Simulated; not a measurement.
# What r²SCAN and CCSD(T) cost for C3H6GeS

C3H6GeS (SMILES SCC#[C][GeH3]) has 11 atoms, and is taken here as neutral and with spin multiplicity 1. A run at the CCSD(T)/def2-SVP level (122 basis functions) took 16 s, on 2 threads of an Intel Xeon Platinum 8259CL (Cascade Lake). Every run below took under a minute.

Neighbour distances include: Ge–C 1.89 Å, C–S 1.84 Å, C–C 1.22 to 1.45 Å, Ge–H 1.53 Å. Single points, computed with an electronic-structure code. Each run used 2 threads of an Intel Xeon Platinum 8259CL (Cascade Lake).

| Method | Basis | Energy (hartree) | Correlation energy (hartree) | Wall time | Notes |
| --- | --- | --- | --- | --- | --- |
| MP2 | def2-TZVPP (267 functions) | −2590.89389 | −0.91006 | 10 s | 17 frozen orbitals |
| CCSD(T) | def2-SVP (122 functions) | −2590.27967 | −0.82881 | 16 s | 17 frozen orbitals |

No cost ratio is given, since the runs differ in settings.

Another geometry was used too. Neighbour distances include: Ge–C 1.89 Å, C–S 1.85 Å, C–C 1.21 to 1.44 Å, Ge–H 1.49 Å. Single point, computed with an electronic-structure code. Settings: def2-SVP (122 functions); no search from other starts. r²SCAN-D4 took 2.0 s on 2 threads of an Intel Xeon Platinum 8259CL (Cascade Lake). Result: energy −2592.46635 hartree, HOMO–LUMO gap 5.06 eV.

The CCSD(T)/def2-SVP run was launched with `dft run input.yaml --threads 2 --pin off --max-ram 5220MiB --events-out events.jsonl --progress --plain --runs-dir runs`.

Each time is the wall time of a single run on a shared host, where other jobs can slow it. The program was a development build of December 2026, and later builds may differ in speed. Unless noted, its times include a search for a lower state from other starts. Results belong to these settings; their convergence is not shown here.
